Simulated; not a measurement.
# Zn24HF48 at 2 levels of theory: results, times and hardware

The system is a supercell of composition Zn24HF48 with a charge of +1 per cell. A run at the HSE06 level (73 atoms, 1×1×1 shifted k mesh) finished in 56 s, on one NVIDIA H100 GPU and 2 threads of an AMD EPYC 7R13 (Zen 3). Every run below took under a minute.

Cell: 73 atoms, edges of 9.434, 9.434 and 9.386 Å, angles of 90°, 11.44 Å³ per atom. Single point with forces, populations and analysis of states, computed with an electronic-structure code. Settings: plane waves to 420 eV with PAW; a 1×1×1 shifted k mesh; no spin polarisation; symmetry off. HSE06 took 56 s on one NVIDIA H100 GPU and 2 threads of an AMD EPYC 7R13 (Zen 3). Result: gap 6.75 eV, largest force 0.415 eV/Å.

Starting cell: 73 atoms, edges of 9.434, 9.434 and 9.386 Å, angles of 90°, 11.44 Å³ per atom. Its atoms' positions may differ from those above. Relaxation of the atoms, run with an electronic-structure code. Further output: populations. Settings: plane waves to 420 eV with PAW; a 1×1×1 shifted k mesh; no spin polarisation; symmetry off. PBEsol took 44 s on one NVIDIA H100 GPU and 2 threads of an AMD EPYC 7R13 (Zen 3). Result: gap 4.11 eV.

The HSE06 run was launched with `dft run in.yaml --threads 2 --pin off --max-ram 30400MiB --runs-dir r --events-out ev --progress --plain --backend cuda --devices 0, --max-vram 18GiB`.

Each time is the wall time of a single run on a shared host, where other jobs can slow it. Other jobs may have used the GPU too. The times of the program are those of a development build of December 2026. Gaps lie between the cell's highest filled and lowest empty level on the k mesh. The results hold for the settings shown, and need not be converged.
